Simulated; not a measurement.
# C2H4FLiSi: results and run times by method

C2H4FLiSi has 9 atoms, and is taken here as neutral and with spin multiplicity 1. A run at the r²SCAN-D4/def2-SVP level (89 basis functions) finished in 2.9 s, on 1 thread of an Arm Neoverse V1. Every run below took under ten seconds.

Neighbour distances include: Si–C 1.86 Å, C–C 1.20 Å, Li–F 1.53 Å, Li–C 2.32 to 2.33 Å. Single points, run with an electronic-structure code. Each one ran with 1 thread of an Arm Neoverse V1.
- r²SCAN-D4 (def2-SVP, 89 functions; no search from other starts): 2.9 s; energy −475.10087 hartree
- HF (STO-3G, 33 functions): 0.35 s; energy −468.06897 hartree

No cost ratio is given, since the runs differ in settings.

The r²SCAN-D4/def2-SVP run was launched with `dft run input.yaml --threads 1 --pin off --max-ram 2610MiB --events-out events.jsonl --progress --plain --runs-dir runs`.

Each time is the wall time of a single run on a host shared with other jobs, which makes it rough. The program was a development build of December 2026, and later builds may differ in speed. Unless noted, its times include a search for a lower state from other starts. The results hold for the settings shown, and need not be converged.
